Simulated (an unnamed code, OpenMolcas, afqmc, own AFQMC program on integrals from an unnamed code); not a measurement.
# Timings for CH2N: PBE, CCSD(T) and more

CH2N has 4 atoms, and is taken here as neutral and with spin multiplicity 4, which need not be its ground state. A run at the CCSD(T)/def2-QZVPP level (174 basis functions) took 24 s in the unnamed code, on 4 threads of an Arm Neoverse V2.

Neighbour distances: C–N 1.43 Å, N–H 1.03 Å, C–H 1.09 Å. The geometry need not be a minimum. Single points, computed with the unnamed code.

| Method | Basis | Energy (hartree) | Correlation energy (hartree) | Wall time | Hardware | Notes |
| --- | --- | --- | --- | --- | --- | --- |
| LDA | cc-pVDZ (38 functions) | −92.97261 | – | 0.36 s | 1 thread, Arm Neoverse V1 | unrestricted |
| PBE | cc-pVDZ (38 functions) | −93.70124 | – | 0.72 s | 1 thread, Arm Neoverse V1 | unrestricted |
| r²SCAN | cc-pVDZ (38 functions) | −93.77839 | – | 1.4 s | 1 thread, Arm Neoverse V2 | unrestricted |
| HF | cc-pVDZ (38 functions) | −93.31845 | – | 0.21 s | 1 thread, Arm Neoverse V1 | unrestricted |
| B3LYP | cc-pVDZ (38 functions) | −93.82345 | – | 0.78 s | 1 thread, Arm Neoverse V1 | unrestricted |
| HSE06 | cc-pVDZ (38 functions) | −93.70972 | – | 0.93 s | 1 thread, Arm Neoverse V1 | unrestricted |
| ωB97M-V | cc-pVDZ (38 functions) | −93.77615 | – | 2.8 s | 1 thread, Arm Neoverse V2 | unrestricted |
| B2PLYP | cc-pVDZ (38 functions) | −93.72448 | – | 0.96 s | 1 thread, Arm Neoverse V1 | 2 frozen orbitals; unrestricted |
| MP2 | cc-pVDZ (38 functions) | −93.53464 | −0.22302 | 0.27 s | 1 thread, Arm Neoverse V1 | 2 frozen orbitals; restricted open-shell |
| RPA@PBE | cc-pVDZ (38 functions) | −93.69604 | −0.39546 | 0.99 s | 1 thread, Arm Neoverse V1 | 2 frozen orbitals; unrestricted |
| SC-NEVPT2(5,5) | cc-pVDZ (38 functions) | −93.53333 | – | 0.57 s | 1 thread, Arm Neoverse V1 | frozen core; restricted open-shell |
| BCCD | cc-pVDZ (38 functions) | −93.56900 | −0.25055 | 1.6 s | 1 thread, Arm Neoverse V1 | no frozen orbitals; unrestricted |
| CCSD(T) | cc-pVDZ (38 functions) | −93.57129 | −0.25284 | 2.6 s | 1 thread, Arm Neoverse V1 | 2 frozen orbitals; unrestricted; also forces |
| CCSD(T) | def2-TZVPP (90 functions) | −93.66033 | −0.31294 | 10 s | 1 × NVIDIA H100 + 2 threads, AMD EPYC 7R13 (Zen 3) | 2 frozen orbitals; unrestricted |
| CCSD(T) | def2-QZVPP (174 functions) | −93.68363 | −0.33202 | 24 s | 4 threads, Arm Neoverse V2 | 2 frozen orbitals; unrestricted |
| CCSDT | def2-SVP (38 functions) | −93.52899 | −0.25816 | 1.8 min | 1 thread, Arm Neoverse V1 | 2 frozen orbitals; restricted open-shell; no search from other starts; scalar-relativistic; also forces |
| CCSDT(Q) | cc-pVDZ (38 functions) | −93.57248 | −0.25403 | 29 s | 1 thread, Arm Neoverse V1 | 2 frozen orbitals; unrestricted |

No ratio to PBE/cc-pVDZ is drawn for the higher levels, because of different hardware or settings or searches for a lower state. CCSDT(Q)/cc-pVDZ lies 1.19 millihartree below CCSD(T)/cc-pVDZ.

The geometry is the same as above. Single point, run with afqmc (an in-house AFQMC program). Settings: cc-pVDZ (38 functions); unrestricted; 11 correlated electrons; integrals made beforehand. AFQMC/HF (phaseless, with the HF trial state; statistical error 1.59 millihartree) result: energy −93.57075 hartree.

Another geometry was used too. Neighbour distances: C–N 1.21 Å, N–H 1.02 Å, C–H 1.08 Å. Single points, computed with OpenMolcas 26.06. Settings: STO-3G (12 functions). Each one ran with 1 thread of an Arm Neoverse V2.

| Method | Energy (hartree) | Dipole (D) | Notes |
| --- | --- | --- | --- |
| PBE | −92.36303 | 1.39 | unrestricted |
| r²SCAN | −92.45139 | 1.35 | unrestricted |
| HF | −92.00771 | 1.25 | unrestricted |
| B3LYP | −92.48352 | 1.41 | unrestricted |
| CCSD(T) | −92.07481 | – | 2 frozen orbitals; restricted open-shell |

The CCSD(T)/def2-QZVPP run was launched with `dft run in.yaml --threads 4 --pin off --events-out ev --progress --plain --max-ram 9574MiB`.

Times are wall-clock times, each measured once on a host shared with other jobs, which makes it rough. Other jobs may have used the GPU too. The unnamed code was a development build of December 2026, and later builds may differ in speed. Unless noted, its times include a search for a lower state from other starts. The results hold for the settings shown, and need not be converged.
